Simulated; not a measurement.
What PBE and CAM-B3LYP cost for C3H4BF

C3H4BF (SMILES FC1=CCB1) has 9 atoms, and is taken here as neutral and with spin multiplicity 1. A geometry optimisation at the CAM-B3LYP/STO-3G level (29 basis functions) needed 25 s, on 1 thread of an AMD EPYC 9R45 (Zen 5). Every run below took under a minute.

Neighbour distances at the start include: C–F 1.38 Å, C–C 1.37 to 1.38 Å, B–C 1.51 to 1.59 Å, C–H 1.10 to 1.12 Å. Geometry optimisations, run with an electronic-structure code.

Method     Basis                    Energy (hartree)  Dipole (D)  Wall time  Hardware                         Notes
PBE-D4     def2-SVP (90 functions)  −240.88002        1.29        7.5 s      2 threads, Arm Neoverse V2
CAM-B3LYP  STO-3G (29 functions)    −238.04616        0.91        25 s       1 thread, AMD EPYC 9R45 (Zen 5)  unrestricted

No ratio is drawn from the two times, since the runs differ in hardware and settings.

The CAM-B3LYP/STO-3G run was launched with:
    dft run input.yaml --threads 1 --pin off --max-ram 2048MiB --backend cpu --events-out ev --progress --plain --runs-dir out

Each time is the wall time of a single run on a shared host, where other jobs can slow it. The program was a development build of December 2026, and later builds may differ in speed. Unless noted, its times include a search for a lower state from other starts. Results belong to these settings; their convergence is not shown here.
